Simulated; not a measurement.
# The cost of calculations on ZrTi3C4

The system is a crystal of composition ZrTi3C4. A run at the r²SCAN level (8 atoms, 12×12×12 k mesh) needed 37 s, on 4 threads of an Intel Xeon 6975P-C (Granite Rapids). Every run below took under a minute.

Cell: 8 atoms, space group I4/mmm, edges of 5.432 Å, angles of 131.7°, 131.7° and 70.8°, 10.96 Å³ per atom. Single points with forces and stress, computed with an electronic-structure code. Settings: no spin polarisation. Each run used 4 threads of an Intel Xeon 6975P-C (Granite Rapids).

| Method | Basis | k mesh | Gap (eV) | Pressure (GPa) | Largest force (eV/Å) | Wall time | Notes |
| --- | --- | --- | --- | --- | --- | --- | --- |
| PBE | PAW, 420 eV | 6×6×6 | none | 0.0 | 0.000 | 1.0 s |  |
| PBEsol | PAW, 420 eV | 12×12×12 | none | −6.5 | 0.004 | 24 s | also bands on a path, DOS, Bader charges, populations and fields on a grid |
| r²SCAN | PAW, 500 eV | 12×12×12 | none | −0.5 | 0.013 | 37 s | also bands on a path, DOS, Bader charges, populations and fields on a grid |

No ratio to PBE is drawn for r²SCAN, since the runs differ in settings.

The r²SCAN run was launched with `dft run input.yaml --threads 4 --pin off --max-ram 8192MiB --backend cpu --events-out ev --progress --plain --runs-dir out`.

Each time is the wall time of a single run on a host shared with other jobs, which makes it rough. The program was a development build of December 2026, and later builds may differ in speed. Results belong to these settings; their convergence is not shown here.
